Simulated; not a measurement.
C4H3FN2S at 3 levels of theory: results, times and hardware

C4H3FN2S (SMILES C=Cc1nsnc1F) has 11 atoms, and is taken here as neutral and with spin multiplicity 1. A run at the CCSD(T)/def2-SVP level (131 basis functions) needed 18 s, on 4 threads of an Arm Neoverse V2. Every run below took under a minute.

Neighbour distances include: N–S 1.67 Å, C–F 1.33 Å, C–N 1.31 to 1.34 Å, C–C 1.35 to 1.46 Å. Single points, computed with an electronic-structure code. Each one ran with 4 threads of an Arm Neoverse V2.

Method   Basis                       Energy (hartree)  Correlation energy (hartree)  Wall time  Notes
MP2      def2-TZVPP (301 functions)  −760.62796        −1.44687                      8.1 s      12 frozen orbitals
CCSD(T)  def2-SVP (131 functions)    −759.84666        −1.24113                      18 s       12 frozen orbitals

No cost ratio is given, since the runs differ in settings.

Another geometry was used too. Neighbour distances include: N–S 1.62 Å, C–F 1.32 Å, C–N 1.31 to 1.32 Å, C–C 1.33 to 1.44 Å. Single point, computed with an electronic-structure code. Settings: def2-SVP (131 functions); no search from other starts. r²SCAN-D4 took 1.7 s on 4 threads of an Arm Neoverse V2. Result: energy −761.11089 hartree.

The CCSD(T)/def2-SVP run was launched with:
    dft run input.yaml --threads 4 --pin off --max-ram 7830MiB --events-out events.jsonl --progress --plain --runs-dir runs

Times are wall-clock times, each measured once on a shared host, where other jobs can slow it. The program was a development build of December 2026, and later builds may differ in speed. Unless noted, its times include a search for a lower state from other starts. The results hold for the settings shown, and need not be converged.
